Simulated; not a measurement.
# How long does PBE0 take for CH6FInSi?

CH6FInSi (SMILES C[SiH](F)[InH2]) has 10 atoms, and is taken here as neutral and with spin multiplicity 3, which need not be its ground state. A run at the PBE0-D4/def2-TZVP level (185 basis functions) finished in 20 s, on 4 threads of an Arm Neoverse V2. Every run below took under a minute.

Neighbour distances include: In–Si 2.59 Å, Si–F 1.62 Å, Si–C 1.87 Å, In–H 1.73 Å. Single points with forces, computed with an electronic-structure code. Settings: core potential. Hardware for each run: 4 threads of an Arm Neoverse V2.

| Method | Basis | Energy (hartree) | Dipole (D) | Wall time | Notes |
| --- | --- | --- | --- | --- | --- |
| BHLYP | def2-SVPD (147 functions) | −620.75407 | 3.36 | 6.5 s | restricted open-shell |
| PBE0-D4 | def2-TZVP (185 functions) | −620.91957 | 3.22 | 20 s | unrestricted |

No cost ratio is given, since the runs differ in settings.

The PBE0-D4/def2-TZVP run was launched with `dft run in.yaml --threads 4 --pin off --events-out ev --progress --plain --max-ram 10444MiB`.

Each time is the wall time of a single run on a host shared with other jobs, which makes it rough. The times of the program are those of a development build of December 2026. Unless noted, its times include a search for a lower state from other starts. The results hold for the settings shown, and need not be converged.
